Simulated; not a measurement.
# How long does CCSD(T) take for C2H4Cl?

C2H4Cl has 7 atoms, and is taken here with a charge of −1 and with spin multiplicity 1. A run at the CCSD(T)/def2-TZVPPD level (193 basis functions) needed 48 s, on 2 threads of an Arm Neoverse V2. Every run below took under a minute.

Neighbour distances: C–C 1.21 Å, Cl–H 1.32 Å, C–H 1.06 to 1.12 Å. No bond of normal length joins C2H2, HCl and H, which come within 1.70 Å. Single points, computed with an electronic-structure code. Settings: def2-TZVPPD (193 functions). Each one ran with 2 threads of an Arm Neoverse V2.
- PBE-D4: 1.8 s; energy −538.43584 hartree
- r²SCAN-D4: 3.6 s; energy −538.64133 hartree
- B3LYP-D4: 2.6 s; energy −538.76218 hartree
- PBE0-D4: 2.4 s; energy −538.47069 hartree, HOMO–LUMO gap 3.10 eV
- ωB97M-V: 7.5 s; energy −538.65522 hartree
- CCSD(T) (7 frozen orbitals): 48 s; energy −538.06288 hartree, correlation energy −0.62229 hartree

With matching settings and hardware, r²SCAN-D4 took about 2.0 times as long as PBE-D4, ωB97M-V about 4.2 times and CCSD(T) about 27 times. The highest filled level lies above zero in at least one run, where the extra charge is then held only by the finite basis.

The CCSD(T) run was launched with `dft run in.yaml --threads 2 --pin off --events-out ev --progress --plain --max-ram 4352MiB`.

Each time is the wall time of a single run on a host shared with other jobs, which makes it rough. The program was a development build of December 2026, and later builds may differ in speed. Unless noted, its times include a search for a lower state from other starts. The results hold for the settings shown, and need not be converged.
